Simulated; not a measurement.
# Na8 at 3 levels of theory: results, times and hardware

The system is a slab of composition Na8. A run at the r²SCAN level (8 atoms, 9×6×1 k mesh) needed 75 s, on 1 thread of an Intel Xeon Platinum 8259CL (Cascade Lake).

Cell: 8 atoms, edges of 3.724, 6.038 and 25.751 Å, angles of 90°. Single points with forces and stress, run with an electronic-structure code. Settings: no spin polarisation. Each one ran with 1 thread of an Intel Xeon Platinum 8259CL (Cascade Lake).
- LDA (plane waves to 420 eV with PAW; 9×6×1 mesh; also fields on a grid): 46 s; no gap, largest force 0.091 eV/Å
- PBEsol (plane waves to 420 eV with PAW; 9×6×3 mesh): 57 s; no gap, largest force 0.036 eV/Å
- r²SCAN (plane waves to 500 eV with PAW; 9×6×1 mesh): 75 s; no gap, largest force 0.047 eV/Å

No ratio to LDA is drawn for r²SCAN, since the runs differ in settings.

The r²SCAN run was launched with `dft run input.yaml --threads 1 --pin off --max-ram 3072MiB --backend cpu --events-out ev --progress --plain --runs-dir out`.

Each time is the wall time of a single run on a shared host, where other jobs can slow it. The times of the program are those of a development build of December 2026. The results hold for the settings shown, and need not be converged.
